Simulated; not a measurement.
# How long does CCSD(T) take for C3H4S?

C3H4S (SMILES SC1=CC1) has 8 atoms, and is taken here as neutral and with spin multiplicity 1. A run at the CCSD(T)/def2-TZVPP level (191 basis functions) took 47 s, on 2 threads of an Arm Neoverse V1.

Neighbour distances: C–S 1.71 Å, C–C 1.29 to 1.50 Å, S–H 1.34 Å, C–H 1.07 to 1.09 Å. Single points, computed with an electronic-structure code. Each run used 2 threads of an Arm Neoverse V1.

| Method | Basis | Energy (hartree) | Correlation energy (hartree) | HOMO–LUMO gap (eV) | Dipole (D) | Wall time | Notes |
| --- | --- | --- | --- | --- | --- | --- | --- |
| LDA | def2-TZVPP (191 functions) | −512.41909 | – | 4.48 | – | 1.1 s |  |
| revPBE-D4 | def2-TZVPP (191 functions) | −514.79641 | – | 4.62 | – | 1.9 s |  |
| B97M-V | def2-TZVPP (191 functions) | −514.78085 | – | 5.08 | – | 9.0 s |  |
| r²SCAN-D4 | def2-TZVPP (191 functions) | −514.77869 | – | 4.98 | 0.56 | 4.8 s | also forces |
| HSE06-D4 | def2-TZVPP (191 functions) | −514.58570 | – | 5.87 | – | 2.8 s |  |
| PBE0-D4 | def2-TZVPP (191 functions) | −514.60036 | – | 6.65 | – | 2.6 s |  |
| r²SCAN0-D4 | def2-TZVPP (191 functions) | −514.76079 | – | 6.89 | – | 4.4 s |  |
| B2PLYP | def2-TZVPP (191 functions) | −514.64061 | – | – | – | 4.8 s | 8 frozen orbitals |
| MP2 | def2-QZVPP (361 functions) | −514.13572 | −0.70316 | – | – | 16 s | 8 frozen orbitals |
| RPA@PBE | def2-TZVPP (191 functions) | −514.45294 | −1.07743 | – | – | 4.5 s | 8 frozen orbitals |
| CCSD(T) | def2-TZVPP (191 functions) | −514.14007 | −0.72379 | – | – | 47 s | 8 frozen orbitals |

At the same numerical settings on the same kind of machine, B2PLYP/def2-TZVPP took about 4.1 times as long as LDA/def2-TZVPP, RPA@PBE/def2-TZVPP about 3.9 times and CCSD(T)/def2-TZVPP about 41 times. No ratio to LDA/def2-TZVPP is drawn for r²SCAN-D4/def2-TZVPP or MP2/def2-QZVPP, since the runs differ in settings.

The CCSD(T)/def2-TZVPP run was launched with `dft run in.yaml --threads 2 --pin off --events-out ev --progress --plain --max-ram 4352MiB`.

Times are wall-clock times, each measured once on a shared host, where other jobs can slow it. The times of the program are those of a development build of December 2026. Unless noted, its times include a search for a lower state from other starts. Results belong to these settings; their convergence is not shown here.
